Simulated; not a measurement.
# The cost of calculations on C4H3F3

C4H3F3 (SMILES FC(F)(F)C1C=C1) has 10 atoms, and is taken here as neutral and with spin multiplicity 1. A run at the r²SCAN-D4/def2-SVP level (113 basis functions) needed 3.9 s, on 2 threads of an Arm Neoverse N1.

Neighbour distances: C–F 1.34 to 1.35 Å, C–C 1.30 to 1.51 Å, C–H 1.06 to 1.09 Å. Single points, computed with an electronic-structure code. Each one ran with 2 threads of an Arm Neoverse N1.
- r²SCAN-D4 (def2-SVP, 113 functions; no search from other starts): 3.9 s; energy −453.11912 hartree
- HF (STO-3G, 38 functions): 0.33 s; energy −445.36354 hartree

No ratio is drawn from the two times, since the runs differ in settings.

The r²SCAN-D4/def2-SVP run was launched with `dft run input.yaml --threads 2 --pin off --max-ram 4350MiB --events-out events.jsonl --progress --plain --runs-dir runs`.

Times are wall-clock times, each measured once on a host shared with other jobs, which makes it rough. The times of the program are those of a development build of December 2026. Unless noted, its times include a search for a lower state from other starts. Results belong to these settings; their convergence is not shown here.
